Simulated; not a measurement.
# How long does r²SCAN take for C2H10AlClOSi?

C2H10AlClOSi (SMILES C[CH2][AlH2-][OH+][SiH2]Cl) has 16 atoms, and is taken here as neutral and with spin multiplicity 1. A run at the r²SCAN-D4/def2-SVP level (146 basis functions) needed 1.9 s, on 2 threads of an Intel Xeon 6975P-C (Granite Rapids). Every run below took under ten seconds.

Neighbour distances include: Si–Cl 2.00 Å, Si–O 1.66 Å, Al–O 1.93 Å, Al–C 2.01 Å. Single points, computed with an electronic-structure code. Each run used 2 threads of an Intel Xeon 6975P-C (Granite Rapids).
- r²SCAN-D4 (def2-SVP, 146 functions; no search from other starts): 1.9 s; energy −1149.05163 hartree, HOMO–LUMO gap 4.94 eV
- HF (STO-3G, 52 functions): 0.22 s; energy −1133.76761 hartree

No ratio is drawn from the two times, since the runs differ in settings.

The r²SCAN-D4/def2-SVP run was launched with `dft run input.yaml --threads 2 --pin off --max-ram 6090MiB --events-out events.jsonl --progress --plain --runs-dir runs`.

Each time is the wall time of a single run on a host shared with other jobs, which makes it rough. The times of the program are those of a development build of December 2026. Unless noted, its times include a search for a lower state from other starts. The results hold for the settings shown, and need not be converged.
